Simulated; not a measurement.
# Timings for CrAl31As32: PBEsol and HSE06

The system is a supercell of composition CrAl31As32 with a charge of +2 per cell. A run at the HSE06 level (64 atoms, 1×1×1 shifted k mesh) took 1.8 min, on one NVIDIA GB300 GPU and 8 threads of an Arm Neoverse V2. Every run below took under five minutes.

Cell: 64 atoms, edges of 11.348 Å, angles of 90°, 22.83 Å³ per atom. Single point with forces, populations and analysis of states, run with an electronic-structure code. Settings: plane waves to 420 eV with PAW; a 1×1×1 shifted k mesh; spin-polarised; symmetry off. HSE06 took 1.8 min on one NVIDIA GB300 GPU and 8 threads of an Arm Neoverse V2. Result: largest force 0.741 eV/Å.

At one k point in this cell, the results of HSE06 may be off. The forces show that the atoms are well away from equilibrium.

Starting cell: 64 atoms, edges of 11.348 Å, angles of 90°, 22.83 Å³ per atom. Its atoms' positions may differ from those above. Relaxation of the atoms, run with an electronic-structure code. Further output: populations. Settings: plane waves to 420 eV with PAW; a 1×1×1 shifted k mesh; spin-polarised; symmetry off. PBEsol took 12 s on one NVIDIA GB300 GPU and 8 threads of an Arm Neoverse V2. Result: no gap, net moment 1.03 μB.

The HSE06 run was launched with `dft run in.yaml --threads 8 --pin off --max-ram 118750MiB --runs-dir r --events-out ev --progress --plain --backend cuda --devices 0,`.

Times are wall-clock times, each measured once on a host shared with other jobs, which makes it rough. Other jobs may have used the GPU too. The times of the program are those of a development build of December 2026. With spin, its times can include a search for a lower state. The 1×1×1 mesh is coarse, and a denser one would cost more. The results hold for the settings shown, and need not be converged.
